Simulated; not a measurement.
# Timings for TlSbSe2: PBE, HSE06 and more

The system is a crystal of composition TlSbSe2. A run at the HSE06 level (4 atoms, 4×4×4 k mesh) finished in 63 s, on 2 threads of an AMD EPYC 7R13 (Zen 3). Every run below took under five minutes.

Cell: 4 atoms, space group Cmmm, edges of 5.887, 5.887 and 3.950 Å, angles of 90°, 90° and 123.1°, 28.68 Å³ per atom. Single points with forces and stress, run with an electronic-structure code. Settings: no spin polarisation. Hardware for each run: 2 threads of an AMD EPYC 7R13 (Zen 3).
- PBE (plane waves to 420 eV with PAW; 6×6×6 mesh; also bands on a path): 8.1 s; no gap, pressure 0.9 GPa, largest force 0.019 eV/Å
- r²SCAN (plane waves to 500 eV with PAW; 6×6×6 mesh; also bands on a path): 12 s; no gap, pressure 0.0 GPa, largest force 0.003 eV/Å
- HSE06 (plane waves to 420 eV with PAW; 4×4×4 mesh): 63 s; no gap, pressure −0.8 GPa, largest force 0.045 eV/Å

No ratio to PBE is drawn for r²SCAN or HSE06, since the runs differ in settings.

Starting cell: 4 atoms, space group Cmmm, edges of 5.926, 5.926 and 3.996 Å, angles of 90°, 90° and 123.3°, 29.32 Å³ per atom. Relaxation of cell and atoms, computed with an electronic-structure code. Settings: plane waves to 500 eV with PAW; a 6×6×6 k mesh; no spin polarisation. r²SCAN took 38 s on 2 threads of an AMD EPYC 7R13 (Zen 3). Result: relaxed volume 28.68 Å³/atom, no gap.

The HSE06 run was launched with `dft run input.yaml --threads 2 --pin off --max-ram 2211MiB --backend cpu --events-out ev --progress --plain --runs-dir out`.

Each time is the wall time of a single run on a host shared with other jobs, which makes it rough. The program was a development build of December 2026, and later builds may differ in speed. Results belong to these settings; their convergence is not shown here.
